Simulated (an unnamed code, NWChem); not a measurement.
# Timings for CH9NSi2: BLYP, CCSD(T) and more

CH9NSi2 (SMILES CN([SiH3])[SiH3]) has 13 atoms, and is taken here as neutral and with spin multiplicity 1. A run at the CCSD(T)/def2-TZVPP level (272 basis functions) needed 1.7 min in the unnamed code, on 4 threads of an Intel Xeon Platinum 8488C (Sapphire Rapids).

Neighbour distances: Si–N 1.73 Å, C–N 1.46 Å, Si–H 1.48 to 1.49 Å, C–H 1.09 to 1.10 Å. Single points, computed with the unnamed code. Each one ran with 4 threads of an Intel Xeon Platinum 8488C (Sapphire Rapids).

| Method | Basis | Energy (hartree) | Correlation energy (hartree) | HOMO–LUMO gap (eV) | Dipole (D) | Wall time | Notes |
| --- | --- | --- | --- | --- | --- | --- | --- |
| BLYP-D4 | def2-TZVPP (272 functions) | −677.29510 | – | 5.08 | – | 2.2 s |  |
| revPBE-D4 | def2-TZVPP (272 functions) | −677.20718 | – | 5.13 | – | 2.1 s |  |
| B97M-V | def2-TZVPP (272 functions) | −677.17943 | – | 5.61 | – | 7.0 s |  |
| r²SCAN-D4 | def2-TZVPP (272 functions) | −677.22411 | – | 5.69 | 0.91 | 4.3 s | also forces |
| HSE06-D4 | def2-TZVPP (272 functions) | −676.95819 | – | 6.40 | – | 3.3 s |  |
| PBE0-D4 | def2-TZVPP (272 functions) | −676.97824 | – | 7.18 | – | 3.1 s |  |
| r²SCANh-D4 | def2-TZVPP (272 functions) | −677.21800 | – | 6.46 | – | 4.4 s |  |
| B2PLYP | def2-TZVPP (272 functions) | −677.00740 | – | – | – | 5.5 s | 12 frozen orbitals |
| MP2 | def2-QZVPP (524 functions) | −676.22984 | −0.69145 | – | – | 26 s | 12 frozen orbitals |
| RPA@PBE | def2-TZVPP (272 functions) | −676.62391 | −1.16556 | – | – | 5.5 s | 12 frozen orbitals |
| CCSD(T) | def2-TZVPP (272 functions) | −676.24619 | −0.73142 | – | – | 1.7 min | 12 frozen orbitals |

On like hardware and at like settings, B2PLYP/def2-TZVPP took about 2.5 times as long as BLYP-D4/def2-TZVPP, RPA@PBE/def2-TZVPP about 2.5 times and CCSD(T)/def2-TZVPP about 47 times. No ratio to BLYP-D4/def2-TZVPP is drawn for r²SCAN-D4/def2-TZVPP or MP2/def2-QZVPP, since the runs differ in settings.

Neighbour distances: Si–N 1.73 Å, C–N 1.46 Å, Si–H 1.48 to 1.49 Å, C–H 1.09 to 1.10 Å. Single points, computed with NWChem 7.3.0. Each one ran with 1 thread of an Intel Xeon 6975P-C (Granite Rapids).

| Method | Basis | Energy (hartree) | Correlation energy (hartree) | HOMO–LUMO gap (eV) | Dipole (D) | Notes |
| --- | --- | --- | --- | --- | --- | --- |
| HF | def2-SVP (109 functions) | −675.19553 | – | 14.16 | 0.86 | also forces |
| PBE0 | def2-SVP (109 functions) | −676.65198 | – | – | 0.86 | also forces |
| MP2 | 6-31G* (82 functions) | −675.85495 | −0.44960 | – | – | 12 frozen orbitals; also forces |
| CCSD | pcseg-1 (109 functions) | −675.94366 | −0.56801 | – | – | 12 frozen orbitals |

No ratio to HF/def2-SVP is drawn for PBE0/def2-SVP, MP2/6-31G* or CCSD/pcseg-1, since the runs differ in settings.

The CCSD(T)/def2-TZVPP run was launched with `dft run in.yaml --threads 4 --pin off --events-out ev --progress --plain --max-ram 10444MiB`.

Times are wall-clock times, each measured once on a shared host, where other jobs can slow it. The unnamed code was a development build of December 2026, and later builds may differ in speed. Unless noted, its times include a search for a lower state from other starts. Results belong to these settings; their convergence is not shown here.
